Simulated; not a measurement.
# What PBEsol and HSE06 cost for Si24BiO46

The system is a supercell of composition Si24BiO46. A run at the HSE06 level (71 atoms, 1×1×1 shifted k mesh) took 10 min, on 7 threads of an Arm Neoverse V2.

Starting cell: 71 atoms, edges of 9.902, 9.902 and 10.886 Å, angles of 90°, 90° and 120°, 13.02 Å³ per atom. Relaxation of the atoms, run with an electronic-structure code. Further output: populations. Settings: plane waves to 420 eV with PAW; a 1×1×1 shifted k mesh; spin-polarised; symmetry off. PBEsol took 5.8 min on 7 threads of an Arm Neoverse V2. Result: gap 0.77 eV, net moment 1.00 μB.

Cell: 71 atoms, edges of 9.902, 9.902 and 10.886 Å, angles of 90°, 90° and 120°, 13.02 Å³ per atom. Its atoms' positions may differ from those above. Single point with forces, populations and analysis of states, run with an electronic-structure code. Settings: plane waves to 420 eV with PAW; a 1×1×1 shifted k mesh; spin-polarised; symmetry off. HSE06 took 10 min on 7 threads of an Arm Neoverse V2. Result: gap 1.90 eV, largest force 0.426 eV/Å, net moment 1.00 μB.

The HSE06 run was launched with `dft run in.yaml --threads 7 --pin off --max-ram 26600MiB --runs-dir r --events-out ev --progress --plain`.

Each time is the wall time of a single run on a shared host, where other jobs can slow it. The program was a development build of December 2026, and later builds may differ in speed. With spin, its times can include a search for a lower state. Gaps lie between the cell's highest filled and lowest empty level on the k mesh. The 1×1×1 mesh is coarse, and a denser one would cost more. Results belong to these settings; their convergence is not shown here.
